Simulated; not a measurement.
# How long does r²SCAN take for Ti2P2Te?

The system is a crystal of composition Ti2P2Te. A run at the r²SCAN level (5 atoms, 10×10×10 k mesh) finished in 51 s, on 1 thread of an Arm Neoverse V1. Every run below took under five minutes.

Cell: 5 atoms, space group I4/mmm, edges of 5.275 Å, angles of 127.7°, 127.7° and 77.1°, 17.82 Å³ per atom. Single points with forces and stress, computed with an electronic-structure code. Settings: a 10×10×10 k mesh; no spin polarisation. Hardware for each run: 1 thread of an Arm Neoverse V1.
- PBE (plane waves to 420 eV with PAW; also bands on a path, DOS, Bader charges, populations and fields on a grid): 98 s; no gap, pressure 0.0 GPa, largest force 0.008 eV/Å
- r²SCAN (plane waves to 500 eV with PAW): 51 s; no gap, pressure −0.4 GPa, largest force 0.056 eV/Å

No ratio is drawn from the two times, since the runs differ in settings.

The r²SCAN run was launched with `dft run input.yaml --threads 1 --pin off --max-ram 2560MiB --backend cpu --events-out ev --progress --plain --runs-dir out`.

Times are wall-clock times, each measured once on a host shared with other jobs, which makes it rough. The program was a development build of December 2026, and later builds may differ in speed. The results hold for the settings shown, and need not be converged.
